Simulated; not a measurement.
# Cs2PtC2 at 2 levels of theory: results, times and hardware

The system is a crystal of composition Cs2PtC2. A relaxation of cell and atoms at the r²SCAN+rVV10 level (5 atoms, 10×10×10 k mesh) needed 5.5 min, on 2 threads of an Intel Xeon at 2.7 GHz.

Starting cell: 5 atoms, space group Immm, edges of 11.532 Å, angles of 164.9°, 165.1° and 21.3°, 20.52 Å³ per atom. Relaxation of cell and atoms, run with an electronic-structure code. Further output: fields on a grid. Settings: plane waves to 500 eV with PAW; a 10×10×10 k mesh; no spin polarisation. r²SCAN+rVV10 took 5.5 min on 2 threads of an Intel Xeon at 2.7 GHz. Result: relaxed volume 21.45 Å³/atom, no gap.

Starting cell: 5 atoms, space group Immm, edges of 6.829 Å, angles of 145.9°, 127.9° and 63.7°, 27.84 Å³ per atom. Relaxation of cell and atoms, run with an electronic-structure code. Settings: plane waves to 420 eV with PAW; a 5×5×5 k mesh; no spin polarisation. PBE took 45 s on 1 thread of an Intel Xeon Platinum 8259CL (Cascade Lake). Result: relaxed volume 26.84 Å³/atom, gap 0.87 eV.

The r²SCAN+rVV10 run was launched with `dft run input.yaml --threads 2 --pin off --max-ram 2211MiB --backend cpu --events-out ev --progress --plain --runs-dir out`.

Each time is the wall time of a single run on a host shared with other jobs, which makes it rough. The times of the program are those of a development build of December 2026. Gaps are read on the k mesh, which can miss the band edges. The results hold for the settings shown, and need not be converged.
